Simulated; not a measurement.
What r²SCAN and CCSD(T) cost for CH7AlO4

CH7AlO4 (SMILES C[O][Al-]([OH])([OH])[OH2+]) has 13 atoms, and is taken here as neutral and with spin multiplicity 1. A run at the CCSD(T)/def2-SVP level (123 basis functions) needed 7.8 s, on 2 threads of an Intel Xeon 6975P-C (Granite Rapids). Every run below took under ten seconds.

Neighbour distances: Al–O 1.71 to 1.97 Å, C–O 1.38 Å, O–H 0.96 to 0.98 Å, C–H 1.11 Å. Single points, computed with an electronic-structure code. Hardware for each run: 2 threads of an Intel Xeon 6975P-C (Granite Rapids).

Method   Basis                       Energy (hartree)  Correlation energy (hartree)  Wall time  Notes
MP2      def2-TZVPP (295 functions)  −584.91225        −1.23762                      5.1 s      10 frozen orbitals
CCSD(T)  def2-SVP (123 functions)    −584.18902        −1.02818                      7.8 s      10 frozen orbitals

No ratio is drawn from the two times, since the runs differ in settings.

Another geometry was used too. Neighbour distances: Al–O 1.66 to 2.02 Å, C–O 1.38 Å, O–H 0.94 to 0.96 Å, C–H 1.09 to 1.10 Å. Single point, computed with an electronic-structure code. Settings: def2-SVP (123 functions); no search from other starts. r²SCAN-D4 took 1.2 s on 2 threads of an Intel Xeon 6975P-C (Granite Rapids). Result: energy −585.27568 hartree, HOMO–LUMO gap 6.05 eV.

The CCSD(T)/def2-SVP run was launched with:
    dft run input.yaml --threads 2 --pin off --max-ram 5220MiB --events-out events.jsonl --progress --plain --runs-dir runs

Each time is the wall time of a single run on a shared host, where other jobs can slow it. The times of the program are those of a development build of December 2026. Unless noted, its times include a search for a lower state from other starts. The results hold for the settings shown, and need not be converged.
